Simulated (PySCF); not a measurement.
# What OPBE and PBE0 cost for CH6BN3

CH6BN3 (SMILES C=NB(N)N) has 11 atoms, and is taken here as neutral and with spin multiplicity 1. A TDDFT calculation at the PBE0/def2-SVPD level (148 basis functions) took 9.2 s in PySCF, on 1 thread of an Intel Xeon Platinum 8488C (Sapphire Rapids). Every run below took under a minute.

Neighbour distances: C–N 1.24 Å, B–N 1.41 to 1.43 Å, N–H 1.00 Å, C–H 1.09 to 1.10 Å. TDDFT calculations with polarisability, computed with PySCF 2.14.0 (with in-house routines). Settings: def2-SVPD (148 functions); density fitting. Each one ran with 1 thread of an Intel Xeon Platinum 8488C (Sapphire Rapids).
- OPBE (1 singlet and 2 triplets; Tamm–Dancoff): 11 s; lowest singlet excitation 4.01 eV, HOMO–LUMO gap 3.74 eV
- PBE0 (6 singlets and 2 triplets): 9.2 s; lowest singlet excitation 4.13 eV, HOMO–LUMO gap 6.21 eV

No cost ratio is given, since the runs differ in settings.

Times are wall-clock times, each measured once on a shared host, where other jobs can slow it. The results hold for the settings shown, and need not be converged.
